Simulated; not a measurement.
# Timings for MoSi128: PBE, HSE06 and more

The system is a supercell of composition MoSi128 with a charge of +2 per cell. A run at the HSE06 level (129 atoms, 1×1×1 shifted k mesh) finished in 47 s, on one NVIDIA H100 GPU and 4 threads of an AMD EPYC 7R13 (Zen 3), building on an earlier run. Every run below took under a minute.

Cell: 129 atoms, edges of 15.471 Å, angles of 60°, 20.30 Å³ per atom. Single points with forces, computed with an electronic-structure code. Settings: no spin polarisation. Each one ran with one NVIDIA H100 GPU and 4 threads of an AMD EPYC 7R13 (Zen 3).
- PBE (plane waves to 420 eV with PAW (an earlier set); 2×2×2 shifted mesh; started from an earlier run; also populations and analysis of states): 35 s; no gap, largest force 0.235 eV/Å
- r²SCAN (plane waves to 500 eV with PAW (an earlier set); 2×2×2 shifted mesh): 20 s; no gap, largest force 0.273 eV/Å
- HSE06 (plane waves to 420 eV with PAW (an earlier set); 1×1×1 shifted mesh; started from an earlier run; also populations and analysis of states): 47 s; gap 0.41 eV, largest force 0.239 eV/Å

No ratio to PBE is drawn for r²SCAN or HSE06, since the runs differ in settings.

Each time is the wall time of a single run on a shared host, where other jobs can slow it. Other jobs may have used the GPU too. The program was a development build of December 2026, and later builds may differ in speed. Gaps lie between the cell's highest filled and lowest empty level on the k mesh. Results belong to these settings; their convergence is not shown here.
